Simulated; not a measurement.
Timings for SnGe: PBE, HSE06 and more

The system is a crystal of composition SnGe. A run at the HSE06 level (6 atoms, 6×6×2 k mesh) took 3.2 min, on 4 threads of an Arm Neoverse V2. Every run below took under five minutes.

Cell: 6 atoms, space group P3m1, edges of 4.339, 4.339 and 10.697 Å, angles of 90°, 90° and 120°, 29.06 Å³ per atom. Single points with forces and stress, run with an electronic-structure code. Settings: no spin polarisation.

Method  Basis        k mesh   Gap (eV)  Pressure (GPa)  Largest force (eV/Å)  Wall time  Hardware                    Notes
PBE     PAW, 420 eV  12×12×4  none      2.0             0.112                 27 s       4 threads, Arm Neoverse V2  also bands on a path
r²SCAN  PAW, 500 eV  6×6×2    none      0.0             0.001                 8.8 s      2 threads, Arm Neoverse V2
HSE06   PAW, 420 eV  6×6×2    none      −0.1            0.077                 3.2 min    4 threads, Arm Neoverse V2  also bands on a path

No ratio to PBE is drawn for r²SCAN or HSE06, since the runs differ in hardware or settings.

Starting cell: 6 atoms, space group P3m1, edges of 4.398, 4.398 and 10.847 Å, angles of 90°, 90° and 120°, 30.28 Å³ per atom. Relaxation of cell and atoms, run with an electronic-structure code. Settings: plane waves to 500 eV with PAW; a 6×6×2 k mesh; no spin polarisation. r²SCAN took 37 s on 4 threads of an Arm Neoverse V1. Result: relaxed volume 29.03 Å³/atom, no gap.

The HSE06 run was launched with:
    dft run input.yaml --threads 4 --pin off --max-ram 6451MiB --backend cpu --events-out ev --progress --plain --runs-dir out

Each time is the wall time of a single run on a shared host, where other jobs can slow it. The times of the program are those of a development build of December 2026. Results belong to these settings; their convergence is not shown here.
